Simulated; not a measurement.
# CH4BFN at 2 levels of theory: results, times and hardware

CH4BFN (SMILES BN[CH]F) has 8 atoms, and is taken here as neutral and with spin multiplicity 2. A run at the r²SCAN-D4/def2-SVP level (76 basis functions) finished in 7.0 s, on 1 thread of an AMD EPYC (Zen 3).

Neighbour distances include: C–F 1.35 Å, C–N 1.35 Å, B–N 1.41 Å, N–H 1.01 Å. Single points, run with an electronic-structure code. Settings: unrestricted. Each one ran with 1 thread of an AMD EPYC (Zen 3).
- r²SCAN-D4 (def2-SVP, 76 functions; no search from other starts): 7.0 s; energy −219.63686 hartree
- HF (STO-3G, 24 functions): 0.84 s; energy −215.86004 hartree

No cost ratio is given, since the runs differ in settings.

The r²SCAN-D4/def2-SVP run was launched with `dft run input.yaml --threads 1 --pin off --max-ram 2610MiB --events-out events.jsonl --progress --plain --runs-dir runs`.

Times are wall-clock times, each measured once on a host shared with other jobs, which makes it rough. The times of the program are those of a development build of December 2026. Unless noted, its times include a search for a lower state from other starts. Results belong to these settings; their convergence is not shown here.
